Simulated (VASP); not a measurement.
Timings for GaAl5N6: PBEsol and HSE06

The system is an interface cell of composition GaAl5N6. A run at the HSE06 level (12 atoms, 4×4×1 k mesh) needed 8.4 min in VASP, with 1 MPI rank on an Intel Xeon. Every run below took under ten minutes.

Cell: 12 atoms, edges of 3.181, 3.181 and 15.104 Å, angles of 90°, 90° and 120°. Single points with forces and stress, computed with VASP 6.6.1. Settings: plane waves to 520 eV with PAW (Al, Ga_d, N); no spin polarisation. Each one ran with 1 MPI rank on an Intel Xeon.

Method  k mesh  Gap (eV)  Largest force (eV/Å)  Wall time  Notes
PBEsol  6×6×2   2.90      0.012                 62 s
HSE06   4×4×1   4.18      0.068                 8.4 min    PRECFOCK = Fast; also fields on a grid

No cost ratio is given, since the runs differ in settings. The time of HSE06 includes a first step with PBE, which took 20 s.

Each step of the HSE06 run was launched with:
    mpirun -np 1 vasp_std > vasp.out

Times are wall-clock times, each measured once on a host shared with other jobs, which makes it rough. Gaps lie between the cell's highest filled and lowest empty level on the k mesh. The results hold for the settings shown, and need not be converged.
